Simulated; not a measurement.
# Timings for CMgSeZn: r²SCAN, CCSD(T) and more

CMgSeZn has 4 atoms, and is taken here as neutral and with spin multiplicity 1. A run at the CCSD(T)/def2-TZVP level (159 basis functions) needed 1.9 min, on 2 threads of an Arm Neoverse V2.

Neighbour distances: Mg–Se 2.73 Å, Mg–Zn 2.64 Å, C–Se 1.72 Å, Zn–C 2.25 Å. Single points, computed with an electronic-structure code. Hardware for each run: 2 threads of an Arm Neoverse V2.

| Method | Basis | Energy (hartree) | Wall time | Notes |
| --- | --- | --- | --- | --- |
| r²SCAN-D4 | def2-SVP (95 functions) | −4418.32071 | 2.0 s | no search from other starts |
| HF | STO-3G (50 functions) | −4365.18000 | 2.1 s |  |

No cost ratio is given, since the runs differ in settings.

Another geometry was used too. Neighbour distances: Mg–Se 3.11 Å, Mg–Zn 2.84 Å, C–Se 1.74 Å, Zn–C 2.20 Å. Single point, computed with an electronic-structure code. Settings: def2-TZVP (159 functions). CCSD(T) (16 frozen orbitals) took 1.9 min on 2 threads of an Arm Neoverse V2. Result: energy −4416.28709 hartree, correlation energy −1.27044 hartree.

The CCSD(T)/def2-TZVP run was launched with `dft run input.yaml --threads 2 --pin off --max-ram 4350MiB --events-out events.jsonl --progress --plain --runs-dir runs`.

Times are wall-clock times, each measured once on a shared host, where other jobs can slow it. The program was a development build of December 2026, and later builds may differ in speed. Unless noted, its times include a search for a lower state from other starts. Results belong to these settings; their convergence is not shown here.
